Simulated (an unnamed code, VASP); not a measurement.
# What HSE06 cost for MgZnC2O6

The system is a periodic cell of composition MgZnC2O6. A run at the HSE06 level (10 atoms, 3×3×3 k mesh) needed 62 s in the unnamed code, on 2 threads of an Arm Neoverse V2.

Starting cell: 10 atoms, edges of 4.644, 4.644 and 5.734 Å, angles of 113.9°, 113.9° and 60°, 9.46 Å³ per atom. Relaxation of cell and atoms, computed with VASP 6.6.1. Settings: plane waves to 600 eV with PAW (C, Mg, O, Zn); a 5×5×5 k mesh; no spin polarisation; PBE. Result: relaxed volume 9.68 Å³/atom, gap 4.04 eV.

Another cell: 10 atoms, edges of 4.584, 4.584 and 5.660 Å, angles of 113.9°, 113.9° and 60°, 9.10 Å³ per atom. Single point with forces, stress, DOS, Bader charges, populations and fields on a grid, run with the unnamed code. Settings: plane waves to 420 eV with PAW; a 3×3×3 k mesh; no spin polarisation. HSE06 took 62 s on 2 threads of an Arm Neoverse V2. Result: no gap, pressure 39.9 GPa, largest force 5.738 eV/Å.

The forces show that the atoms are well away from equilibrium.

The HSE06 run was launched with `dft run input.yaml --threads 2 --pin off --max-ram 5120MiB --backend cpu --events-out ev --progress --plain --runs-dir out`.

Each time is the wall time of a single run on a host shared with other jobs, which makes it rough. The unnamed code was a development build of December 2026, and later builds may differ in speed. Gaps are read on the k mesh, which can miss the band edges. The 3×3×3 mesh is coarse, and a denser one would cost more. Results belong to these settings; their convergence is not shown here.
